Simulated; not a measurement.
# How long does r²SCAN take for Ga2O3?

The system is a periodic cell of composition Ga2O3. A relaxation of cell and atoms at the r²SCAN level (40 atoms, 6×4×4 k mesh) needed 15 min, on 8 threads of an Arm Neoverse V1.

Starting cell: 40 atoms, space group Pna2_1, edges of 5.117, 8.802 and 9.415 Å, angles of 90°, 10.60 Å³ per atom. Relaxations of cell and atoms, computed with an electronic-structure code. Settings: a 6×4×4 k mesh; no spin polarisation. Hardware for each run: 8 threads of an Arm Neoverse V1.

| Method | Basis | Relaxed volume (Å³/atom) | Gap (eV) | Wall time |
| --- | --- | --- | --- | --- |
| PBE-D3(BJ) | PAW, 420 eV | 10.41 | 2.24 | 11 min |
| PBEsol | PAW, 420 eV | 10.22 | 2.34 | 11 min |
| r²SCAN | PAW, 500 eV | 10.15 | 3.16 | 15 min |

No ratio to PBE-D3(BJ) is drawn for r²SCAN, since the runs differ in settings.

The r²SCAN run was launched with `dft run input.yaml --threads 8 --pin off --max-ram 22528MiB --backend cpu --events-out ev --progress --plain --runs-dir out`.

Times are wall-clock times, each measured once on a shared host, where other jobs can slow it. The times of the program are those of a development build of December 2026. Gaps are read on the k mesh, which can miss the band edges. The results hold for the settings shown, and need not be converged.
